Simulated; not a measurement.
Cd5ZnO6: results and run times by method

The system is a periodic cell of composition Cd5ZnO6. A run at the HSE06 level (96 atoms, 1×1×1 k mesh) finished in 88 s, on one NVIDIA H100 GPU and 11 threads of an AMD EPYC 7R13 (Zen 3). Every run below took under five minutes.

Cell: 96 atoms, space group P1, edges of 10.636, 12.365 and 11.124 Å, angles of 90°, 15.24 Å³ per atom. Single points with forces, populations and analysis of states, computed with an electronic-structure code. Settings: a 1×1×1 k mesh; no spin polarisation. Each one ran with one NVIDIA H100 GPU and 11 threads of an AMD EPYC 7R13 (Zen 3).

Method  Basis        Gap (eV)  Largest force (eV/Å)  Wall time  Notes
PBE     PAW, 420 eV  0.01      0.073                 27 s
r²SCAN  PAW, 500 eV  0.22      0.074                 28 s
HSE06   PAW, 420 eV  1.27      0.177                 88 s       also fields on a grid

No ratio to PBE is drawn for r²SCAN or HSE06, since the runs differ in settings. The gap is 1.26 eV wider with HSE06 than with PBE.

The HSE06 run was launched with:
    dft run in.yaml --threads 11 --pin off --max-ram 161500MiB --runs-dir r --events-out ev --progress --plain --backend cuda --devices 0, --max-vram 75GiB

Times are wall-clock times, each measured once on a host shared with other jobs, which makes it rough. Other jobs may have used the GPU too. The program was a development build of December 2026, and later builds may differ in speed. Gaps are read on the k mesh, which can miss the band edges. The results hold for the settings shown, and need not be converged.
